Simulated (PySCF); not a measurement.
# The cost of calculations on C6H8N2OSi

C6H8N2OSi (SMILES C#Cc1cn([SiH2]OC)cn1) has 18 atoms, and is taken here as neutral and with spin multiplicity 1. An NMR calculation at the PBE0/pcSseg-1 level (217 basis functions) needed 67 s in PySCF, on 1 thread of an Intel Xeon at 2.7 GHz. Every run below took under five minutes.

Neighbour distances include: Si–O 1.65 Å, Si–N 1.77 Å, C–O 1.40 Å, C–N 1.30 to 1.38 Å. NMR calculations, run with PySCF 2.14.0 (with in-house routines). Settings: pcSseg-1 (217 functions); density fitting. Each one ran with 1 thread of an Intel Xeon at 2.7 GHz.
- PBE0 (continuum solvent, tetrahydrofuran): 67 s; mean C shielding 79.9 ppm, mean H shielding 26.06 ppm, HOMO–LUMO gap 6.25 eV
- mPW1PW91: 62 s; mean C shielding 79.9 ppm, mean H shielding 26.34 ppm, HOMO–LUMO gap 6.19 eV

No ratio is drawn from the two times, since the runs differ in settings.

Times are wall-clock times, each measured once on a host shared with other jobs, which makes it rough. Results belong to these settings; their convergence is not shown here.
